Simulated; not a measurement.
# How long does ωB97M-V take for CH3FMoO2?

CH3FMoO2 has 8 atoms, and is taken here with a charge of +1 and with spin multiplicity 2. A run at the ωB97M-V/def2-SVPD level (147 basis functions) took 14 s, on 4 threads of an Arm Neoverse V1.

Neighbour distances: Mo–F 1.73 Å, Mo–O 1.53 to 1.76 Å, Mo–C 2.03 Å, C–H 1.03 to 1.27 Å. The geometry need not be a minimum. Single point, run with an electronic-structure code. Settings: def2-SVPD (147 functions); unrestricted; no search from other starts; core potential. ωB97M-V took 14 s on 4 threads of an Arm Neoverse V1. Result: energy −357.57007 hartree.

Another geometry was used too. Neighbour distances: Mo–F 1.88 Å, Mo–O 1.66 to 1.68 Å, Mo–C 2.03 Å, C–H 1.05 to 1.12 Å. The geometry need not be a minimum. Single point with forces, run with an electronic-structure code. Settings: def2-mTZVPP (139 functions); restricted open-shell; density fitting; core potential. B3LYP5 took 30 s on 4 threads of an Arm Neoverse V1. Result: energy −358.06945 hartree.

The ωB97M-V/def2-SVPD run was launched with `dft run in.yaml --threads 4 --pin off --events-out ev --progress --plain --max-ram 10444MiB`.

Times are wall-clock times, each measured once on a host shared with other jobs, which makes it rough. The times of the program are those of a development build of December 2026. Unless noted, its times include a search for a lower state from other starts. The results hold for the settings shown, and need not be converged.
